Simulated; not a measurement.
What PBE and CCSDT(Q) cost for BGeHF

BGeHF has 4 atoms, and is taken here with a charge of +1 and with spin multiplicity 3, which need not be its ground state. A run at the CCSDT(Q)/cc-pVDZ level (60 basis functions) finished in 2.4 min, on 1 thread of an Intel Xeon. Every run below took under five minutes.

Neighbour distances: B–Ge 1.93 Å, B–F 1.30 Å, Ge–H 1.86 Å, B–H 1.37 Å. Single points, run with an electronic-structure code. Settings: cc-pVDZ (60 functions). Hardware for each run: 1 thread of an Intel Xeon.

Method    Energy (hartree)  Correlation energy (hartree)  Wall time  Notes
LDA       −2197.82040       –                             0.74 s     unrestricted
PBE       −2201.46279       –                             1.6 s      unrestricted
r²SCAN    −2201.83762       –                             3.6 s      unrestricted
HF        −2199.71033       –                             2.3 s      unrestricted
B3LYP     −2201.95334       –                             2.2 s      unrestricted
PBE0      −2201.51302       –                             2.6 s      unrestricted
ωB97M-V   −2201.75188       –                             9.0 s      unrestricted
B2PLYP    −2201.38672       –                             4.1 s      16 frozen orbitals; unrestricted
MP2       −2200.02448       −0.32094                      2.5 s      16 frozen orbitals; restricted open-shell
RPA@PBE   −2200.19517       −0.52639                      2.4 s      16 frozen orbitals; unrestricted
CCSD      −2200.04885       −0.33852                      7.0 s      16 frozen orbitals; unrestricted
CCSD(T)   −2200.05906       −0.34873                      7.5 s      16 frozen orbitals; unrestricted
CCSDT(Q)  −2200.06130       −0.35097                      2.4 min    16 frozen orbitals; unrestricted

No ratio to PBE is drawn for the higher levels, because of different settings or searches for a lower state. CCSDT(Q) lies 2.24 millihartree below CCSD(T).

The CCSDT(Q) run was launched with:
    dft run in.yaml --threads 1 --pin off --events-out ev --progress --plain --max-ram 2393MiB

Each time is the wall time of a single run on a host shared with other jobs, which makes it rough. The times of the program are those of a development build of December 2026. Unless noted, its times include a search for a lower state from other starts. The results hold for the settings shown, and need not be converged.
